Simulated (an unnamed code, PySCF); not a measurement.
# C6H4BrNO at 4 levels of theory: results, times and hardware

C6H4BrNO (SMILES O=Cc1ccc(Br)cn1) has 13 atoms, and is taken here as neutral and with spin multiplicity 1. A run at the CCSD(T)/def2-SVP level (164 basis functions) took 4.1 min in the unnamed code, on 2 threads of an Intel Xeon at 2.5 GHz (Skylake/Cascade Lake).

Neighbour distances include: C–Br 1.89 Å, C–O 1.22 Å, C–N 1.33 to 1.35 Å, C–C 1.40 to 1.49 Å. Single points, computed with the unnamed code. Each run used 2 threads of an Intel Xeon at 2.5 GHz (Skylake/Cascade Lake).
- MP2 (def2-TZVPP, 352 functions; 17 frozen orbitals): 88 s; energy −2933.01143 hartree, correlation energy −1.63240 hartree
- CCSD(T) (def2-SVP, 164 functions; 17 frozen orbitals): 4.1 min; energy −2932.08449 hartree, correlation energy −1.42590 hartree

No ratio is drawn from the two times, since the runs differ in settings.

Another geometry was used too. Neighbour distances include: C–Br 1.89 Å, C–O 1.20 Å, C–N 1.31 to 1.33 Å, C–C 1.38 to 1.48 Å. TDDFT calculation with polarisability, run with PySCF 2.14.0 (with in-house routines). Settings: def2-SVPD (236 functions); density fitting; PBE0 (6 singlets and 2 triplets). Result: lowest singlet excitation 3.48 eV, HOMO–LUMO gap 5.29 eV.

Another geometry was used too. Neighbour distances include: C–Br 1.90 Å, C–O 1.20 Å, C–N 1.31 to 1.33 Å, C–C 1.38 to 1.48 Å. Single point, computed with the unnamed code. Settings: def2-SVP (164 functions); no search from other starts. r²SCAN-D4 took 8.1 s on 2 threads of an Intel Xeon at 2.5 GHz (Skylake/Cascade Lake). Result: energy −2934.38095 hartree, HOMO–LUMO gap 3.17 eV.

The CCSD(T)/def2-SVP run was launched with `dft run input.yaml --threads 2 --pin off --max-ram 5220MiB --events-out events.jsonl --progress --plain --runs-dir runs`.

Each time is the wall time of a single run on a shared host, where other jobs can slow it. The times of the unnamed code are those of a development build of December 2026. Unless noted, its times include a search for a lower state from other starts. Results belong to these settings; their convergence is not shown here.
